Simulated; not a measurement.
# Al16N15Te at 2 levels of theory: results, times and hardware

The system is a supercell of composition Al16N15Te. A run at the r²SCAN level (32 atoms, 4×4×2 k mesh) needed 3.5 min, on 4 threads of an Arm Neoverse V2. Every run below took under ten minutes.

Starting cell: 32 atoms, edges of 6.226, 6.226 and 9.962 Å, angles of 90°, 90° and 120°, 10.45 Å³ per atom. Relaxation of the atoms, run with an electronic-structure code. Further output: populations, fields on a grid and field gradients. Settings: plane waves to 420 eV with PAW; a 4×4×2 k mesh; spin-polarised. PBE took 5.5 min on 4 threads of an Arm Neoverse V2. Result: gap 0.52 eV, net moment 1.00 μB.

Cell: 32 atoms, edges of 6.226, 6.226 and 9.962 Å, angles of 90°, 90° and 120°, 10.45 Å³ per atom. Its atoms' positions may differ from those above. Single point with forces, stress, populations, fields on a grid and field gradients, computed with an electronic-structure code. Settings: plane waves to 500 eV with PAW; a 4×4×2 k mesh; spin-polarised. r²SCAN took 3.5 min on 4 threads of an Arm Neoverse V2. Result: gap 1.25 eV, pressure 14.9 GPa, largest force 0.123 eV/Å, net moment 1.00 μB.

The r²SCAN run was launched with `dft run input.yaml --threads 4 --pin off --max-ram 8192MiB --backend cpu --events-out ev --progress --plain --runs-dir out`.

Each time is the wall time of a single run on a shared host, where other jobs can slow it. The program was a development build of December 2026, and later builds may differ in speed. With spin, its times can include a search for a lower state. Gaps lie between the cell's highest filled and lowest empty level on the k mesh. The results hold for the settings shown, and need not be converged.
